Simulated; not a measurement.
# Sc2Ni2In: results and run times by method

The system is a crystal of composition Sc2Ni2In. A run at the r²SCAN level (10 atoms, 6×6×12 k mesh) finished in 2.3 min, on 4 threads of an AMD EPYC 7R43 (Zen 3).

Cell: 10 atoms, space group P4/mbm, edges of 7.206, 7.206 and 3.324 Å, angles of 90°, 17.26 Å³ per atom. Single points with forces, stress, bands on a path, DOS, Bader charges, populations and fields on a grid, run with an electronic-structure code. Settings: a 6×6×12 k mesh; no spin polarisation. Each one ran with 4 threads of an AMD EPYC 7R43 (Zen 3).
- PBE (plane waves to 420 eV with PAW): 73 s; no gap, pressure 0.0 GPa, largest force 0.000 eV/Å
- r²SCAN (plane waves to 500 eV with PAW): 2.3 min; no gap, pressure −2.3 GPa, largest force 0.056 eV/Å

No ratio is drawn from the two times, since the runs differ in settings.

The r²SCAN run was launched with `dft run input.yaml --threads 4 --pin off --max-ram 8192MiB --backend cpu --events-out ev --progress --plain --runs-dir out`.

Times are wall-clock times, each measured once on a host shared with other jobs, which makes it rough. The program was a development build of December 2026, and later builds may differ in speed. The results hold for the settings shown, and need not be converged.
